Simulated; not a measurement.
# Timings for C2H2FSi: HF and r²SCAN

C2H2FSi has 6 atoms, and is taken here with a charge of −1 and with spin multiplicity 1. A run at the r²SCAN-D4/def2-SVPD level (103 basis functions) took 1.4 s, on 2 threads of an Arm Neoverse V1.

Neighbour distances: Si–C 1.81 Å, C–C 1.24 Å, Si–H 1.53 Å, C–H 1.06 Å. No bond of normal length joins C2H2Si and F, which come within 1.93 Å. Single points, run with an electronic-structure code. Each run used 2 threads of an Arm Neoverse V1.
- r²SCAN-D4 (def2-SVPD, 103 functions; no search from other starts): 1.4 s; energy −466.32751 hartree
- HF (STO-3G, 26 functions): 0.08 s; energy −459.18363 hartree

No cost ratio is given, since the runs differ in settings.

The r²SCAN-D4/def2-SVPD run was launched with `dft run input.yaml --threads 2 --pin off --max-ram 4350MiB --events-out events.jsonl --progress --plain --runs-dir runs`.

Times are wall-clock times, each measured once on a shared host, where other jobs can slow it. The times of the program are those of a development build of December 2026. Unless noted, its times include a search for a lower state from other starts. The results hold for the settings shown, and need not be converged.
